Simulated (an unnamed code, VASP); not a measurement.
# How long does r²SCAN take for AsP?

The system is a crystal of composition AsP. A run at the r²SCAN level (2 atoms, 12×12×12 k mesh) needed 72 s in VASP, with 1 MPI rank on an Intel Xeon.

Cell: 2 atoms, space group Fm-3m, edges of 3.687 Å, angles of 60°, 17.71 Å³ per atom. Single points, run with VASP 6.6.1. Settings: a 12×12×12 k mesh; no spin polarisation.

| Method | Basis | Gap (eV) | Pressure (GPa) | Wall time | Hardware |
| --- | --- | --- | --- | --- | --- |
| LDA | PAW (As, P), 500 eV | none | −4.8 | 33 s | 1 MPI rank, AMD EPYC (Zen 3) |
| PBE | PAW (As, P), 500 eV | none | 0.1 | 36 s | 1 MPI rank, AMD EPYC (Zen 3) |
| r²SCAN | PAW (As, P), 550 eV | none | −2.0 | 72 s | 1 MPI rank, Intel Xeon |

No ratio to PBE is drawn for r²SCAN, since the runs differ in hardware and settings. The time of r²SCAN includes a first step with PBE, which took 19 s.

Starting cell: 2 atoms, space group Fm-3m, edges of 3.643 Å, angles of 60°, 17.09 Å³ per atom. Relaxation of cell and atoms, run with the unnamed code. Settings: plane waves to 500 eV with PAW; an 8×8×8 k mesh; no spin polarisation. r²SCAN+rVV10 result: relaxed volume 17.02 Å³/atom, no gap.

Each step of the r²SCAN run was launched with `mpirun -np 1 vasp_std > vasp.out`.

Times are wall-clock times, each measured once on a host shared with other jobs, which makes it rough. Results belong to these settings; their convergence is not shown here.
